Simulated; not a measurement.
# Timings for InSnSi2H3: HF and r²SCAN

InSnSi2H3 has 7 atoms, and is taken here with a charge of +1 and with spin multiplicity 2. A run at the r²SCAN-D4/def2-SVP level (103 basis functions) took 4.5 s, on 2 threads of an Intel Xeon Platinum 8259CL (Cascade Lake). Every run below took under a minute.

Neighbour distances: Sn–Si 2.63 Å, Si–Si 2.32 Å, Si–H 1.52 Å. No bond of normal length joins In, SnSi2H, H and H, which come within 2.30 Å. Single points, run with an electronic-structure code. Settings: unrestricted. Each run used 2 threads of an Intel Xeon Platinum 8259CL (Cascade Lake).

| Method | Basis | Energy (hartree) | Wall time | Notes |
| --- | --- | --- | --- | --- |
| r²SCAN-D4 | def2-SVP (103 functions) | −984.78141 | 4.5 s | no search from other starts; core potential |
| HF | STO-3G (75 functions) | −12218.69283 | 19 s |  |

No cost ratio is given, since the runs differ in settings. ⟨S²⟩ of the unrestricted determinant reaches 0.97, against 0.75 for a pure spin state.

The r²SCAN-D4/def2-SVP run was launched with `dft run input.yaml --threads 2 --pin off --max-ram 4350MiB --events-out events.jsonl --progress --plain --runs-dir runs`.

Each time is the wall time of a single run on a shared host, where other jobs can slow it. The program was a development build of December 2026, and later builds may differ in speed. Unless noted, its times include a search for a lower state from other starts. Results belong to these settings; their convergence is not shown here.
